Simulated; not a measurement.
What BLYP and CCSD(T) cost for C3H4F4O

C3H4F4O (SMILES OC(C(F)F)C(F)F) has 12 atoms, and is taken here as neutral and with spin multiplicity 1. A run at the CCSD(T)/def2-SVP level (132 basis functions) finished in 32 s, on 4 threads of an Arm Neoverse V2.

Neighbour distances include: C–F 1.35 to 1.36 Å, C–O 1.39 Å, C–C 1.52 Å, O–H 0.96 Å. Single points, run with an electronic-structure code. Each one ran with 4 threads of an Arm Neoverse V2.

Method      Basis                       Energy (hartree)  Correlation energy (hartree)  HOMO–LUMO gap (eV)  Dipole (D)  Wall time  Notes
BLYP-D4     def2-TZVPP (304 functions)  −591.49993        –                             6.98                –           2.5 s
revPBE-D4   def2-TZVPP (304 functions)  −591.40484        –                             7.05                –           2.6 s
B97M-V      def2-TZVPP (304 functions)  −591.40971        –                             7.86                –           11 s
r²SCAN-D4   def2-TZVPP (304 functions)  −591.31393        –                             7.93                1.21        6.0 s      also forces
HSE06-D4    def2-TZVPP (304 functions)  −590.96368        –                             8.97                –           4.2 s
PBE0-D4     def2-TZVPP (304 functions)  −590.98963        –                             9.76                –           3.8 s
r²SCAN0-D4  def2-TZVPP (304 functions)  −591.23634        –                             10.38               –           6.0 s
PBE-QIDH    def2-TZVPP (304 functions)  −590.90813        –                             –                   –           10 s       8 frozen orbitals
MP2         def2-TZVPP (304 functions)  −590.52359        −1.72014                      –                   –           6.0 s      8 frozen orbitals
RPA@PBE     def2-TZVPP (304 functions)  −591.32380        −2.61924                      –                   –           9.0 s      8 frozen orbitals
CCSD(T)     def2-SVP (132 functions)    −589.46619        −1.38738                      –                   –           32 s       8 frozen orbitals

On like hardware and at like settings, PBE-QIDH/def2-TZVPP took about 4.0 times as long as BLYP-D4/def2-TZVPP, MP2/def2-TZVPP about 2.4 times and RPA@PBE/def2-TZVPP about 3.6 times. No ratio to BLYP-D4/def2-TZVPP is drawn for r²SCAN-D4/def2-TZVPP or CCSD(T)/def2-SVP, since the runs differ in settings.

The CCSD(T)/def2-SVP run was launched with:
    dft run in.yaml --threads 4 --pin off --events-out ev --progress --plain --max-ram 11315MiB

Each time is the wall time of a single run on a host shared with other jobs, which makes it rough. The times of the program are those of a development build of December 2026. Unless noted, its times include a search for a lower state from other starts. Results belong to these settings; their convergence is not shown here.
